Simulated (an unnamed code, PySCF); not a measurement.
# CH3O2S: results and run times by method

CH3O2S (SMILES C[S](=O)=O) has 7 atoms, and is taken here as neutral and with spin multiplicity 2. A geometry optimisation at the B3LYP-D4/def2-TZVPP level (177 basis functions) took 16 s in the unnamed code, on 4 threads of an Intel Xeon Platinum 8488C (Sapphire Rapids).

Neighbour distances at the start: S–O 1.50 Å, C–S 1.85 Å, C–H 1.10 to 1.11 Å. Geometry optimisations, computed with the unnamed code. Settings: unrestricted.

| Method | Basis | Energy (hartree) | Dipole (D) | Wall time | Hardware |
| --- | --- | --- | --- | --- | --- |
| PBE-D4 | def2-SVP (75 functions) | −587.82589 | 3.43 | 3.7 s | 2 threads, Intel Xeon 6975P-C (Granite Rapids) |
| r²SCAN-D4 | def2-TZVPP (177 functions) | −588.48522 | 3.61 | 18 s | 4 threads, Intel Xeon Platinum 8488C (Sapphire Rapids) |
| HF | 6-31G* (70 functions) | −586.74672 | 4.19 | 4.8 s | 2 threads, Intel Xeon 6975P-C (Granite Rapids) |
| B3LYP-D4 | def2-TZVPP (177 functions) | −588.62228 | 3.70 | 16 s | 4 threads, Intel Xeon Platinum 8488C (Sapphire Rapids) |
| PBE0-D4 | def2-TZVPP (177 functions) | −588.25755 | 3.69 | 26 s | 4 threads, Arm Neoverse V1 |

No ratio to PBE-D4/def2-SVP is drawn for r²SCAN-D4/def2-TZVPP, B3LYP-D4/def2-TZVPP or PBE0-D4/def2-TZVPP, since the runs differ in hardware and settings.

Another geometry was used too. Neighbour distances: S–O 1.48 Å, C–S 1.81 Å, C–H 1.10 Å. Single points, computed with PySCF 2.14.0 (with in-house routines). Settings: def2-TZVP (148 functions); unrestricted; density fitting. Hardware for each run: 1 thread of an AMD EPYC 7B13 (Zen 3).

| Method | Energy (hartree) | Dipole (D) |
| --- | --- | --- |
| BP86-D3(BJ) | −588.65832 | 3.54 |
| M06-L | −588.56513 | 3.51 |
| HF | −586.89400 | 4.25 |
| PBE0-D3(BJ) | −588.25480 | 3.74 |

The B3LYP-D4/def2-TZVPP run was launched with `dft run input.yaml --threads 4 --pin off --max-ram 10240MiB --backend cpu --events-out ev --progress --plain --runs-dir out`.

Times are wall-clock times, each measured once on a shared host, where other jobs can slow it. The unnamed code was a development build of December 2026, and later builds may differ in speed. Unless noted, its times include a search for a lower state from other starts. Results belong to these settings; their convergence is not shown here.
